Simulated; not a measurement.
CH6AlClSi2 at 2 levels of theory: results, times and hardware

CH6AlClSi2 has 11 atoms, and is taken here as neutral and with spin multiplicity 1. A run at the r²SCAN-D4/def2-SVP level (116 basis functions) finished in 3.3 s, on 2 threads of an Arm Neoverse V1. Every run below took under ten seconds.

Neighbour distances include: Si–Cl 2.29 Å, Al–Cl 2.18 Å, Si–Si 2.32 Å, Al–Si 2.90 Å. Single points, run with an electronic-structure code. Each one ran with 2 threads of an Arm Neoverse V1.

Method     Basis                     Energy (hartree)  Wall time  Notes
r²SCAN-D4  def2-SVP (116 functions)  −1322.73427       3.3 s      no search from other starts
HF         STO-3G (47 functions)     −1305.70862       0.24 s

No ratio is drawn from the two times, since the runs differ in settings.

The r²SCAN-D4/def2-SVP run was launched with:
    dft run input.yaml --threads 2 --pin off --max-ram 4350MiB --events-out events.jsonl --progress --plain --runs-dir runs

Times are wall-clock times, each measured once on a host shared with other jobs, which makes it rough. The times of the program are those of a development build of December 2026. Unless noted, its times include a search for a lower state from other starts. Results belong to these settings; their convergence is not shown here.
